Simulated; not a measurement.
What PBE and r²SCAN cost for ScPdBi

The system is a crystal of composition ScPdBi. A relaxation of cell and atoms at the r²SCAN level (3 atoms, 10×10×10 k mesh) took 2.7 min, on 1 thread of an Arm Neoverse N1. Every run below took under five minutes.

Starting cell: 3 atoms, space group F-43m, edges of 4.581 Å, angles of 60°, 22.66 Å³ per atom. Relaxations of cell and atoms, run with an electronic-structure code. Settings: a 10×10×10 k mesh; no spin polarisation.

Method  Basis        Relaxed volume (Å³/atom)  Gap (eV)  Wall time  Hardware
PBE     PAW, 420 eV  23.09                     0.13      45 s       1 thread, Arm Neoverse V1
r²SCAN  PAW, 500 eV  22.56                     0.25      2.7 min    1 thread, Arm Neoverse N1

No cost ratio is given, since the runs differ in hardware and settings.

The r²SCAN run was launched with:
    dft run input.yaml --threads 1 --pin off --max-ram 2560MiB --backend cpu --events-out ev --progress --plain --runs-dir out

Times are wall-clock times, each measured once on a shared host, where other jobs can slow it. The program was a development build of December 2026, and later builds may differ in speed. Gaps are read on the k mesh, which can miss the band edges. Results belong to these settings; their convergence is not shown here.
